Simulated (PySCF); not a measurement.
How long does PBE0 take for C6H8FN?

C6H8FN (SMILES C=CN=C1CC(F)C1) has 16 atoms, and is taken here as neutral and with spin multiplicity 1. A TDDFT calculation at the PBE0/def2-SVPD level (227 basis functions) finished in 37 s in PySCF, on 1 thread of an Intel Xeon Platinum 8488C (Sapphire Rapids). Every run below took under a minute.

Neighbour distances: C–F 1.37 Å, C–N 1.25 to 1.38 Å, C–C 1.33 to 1.54 Å, C–H 1.07 to 1.09 Å. TDDFT calculations with polarisability, run with PySCF 2.14.0 (with in-house routines). Settings: density fitting. Each run used 1 thread of an Intel Xeon Platinum 8488C (Sapphire Rapids).

Method   Basis                      Lowest singlet excitation (eV)  HOMO–LUMO gap (eV)  Wall time  Notes
HCTH407  MINI (48 functions)        4.18                            3.54                7.5 s      6 singlets and 5 triplets; Tamm–Dancoff
PBE0     def2-SVPD (227 functions)  4.35                            5.70                37 s       3 singlets and 5 triplets; Tamm–Dancoff

No ratio is drawn from the two times, since the runs differ in settings.

Each time is the wall time of a single run on a host shared with other jobs, which makes it rough. Results belong to these settings; their convergence is not shown here.
